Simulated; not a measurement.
The cost of calculations on LiBNH3Te

LiBNH3Te has 7 atoms, and is taken here as neutral and with spin multiplicity 1. A run at the CCSD(T)/def2-TZVPP level (173 basis functions) took 73 s, on 2 threads of an Arm Neoverse V2. Every run below took under five minutes.

Neighbour distances include: B–Te 2.14 Å, Li–Te 2.46 Å, B–N 1.39 Å, Li–B 2.27 Å. Single points, run with an electronic-structure code. Settings: def2-TZVPP (173 functions); core potential. Each one ran with 2 threads of an Arm Neoverse V2.

Method     Energy (hartree)  Correlation energy (hartree)  HOMO–LUMO gap (eV)  Wall time  Notes
PBE-D4     −356.95390        –                             –                   2.3 s
r²SCAN-D4  −357.14432        –                             –                   4.6 s
B3LYP-D4   −357.20251        –                             –                   2.5 s
PBE0-D4    −356.98681        –                             4.31                2.9 s
ωB97M-V    −357.01716        –                             –                   9.5 s
CCSD(T)    −356.31641        −0.84668                      –                   73 s       6 frozen orbitals

On like hardware and at like settings, r²SCAN-D4 took about 2.0 times as long as PBE-D4, ωB97M-V about 4.1 times and CCSD(T) about 32 times.

The CCSD(T) run was launched with:
    dft run in.yaml --threads 2 --pin off --events-out ev --progress --plain --max-ram 4352MiB

Times are wall-clock times, each measured once on a shared host, where other jobs can slow it. The times of the program are those of a development build of December 2026. Unless noted, its times include a search for a lower state from other starts. Results belong to these settings; their convergence is not shown here.
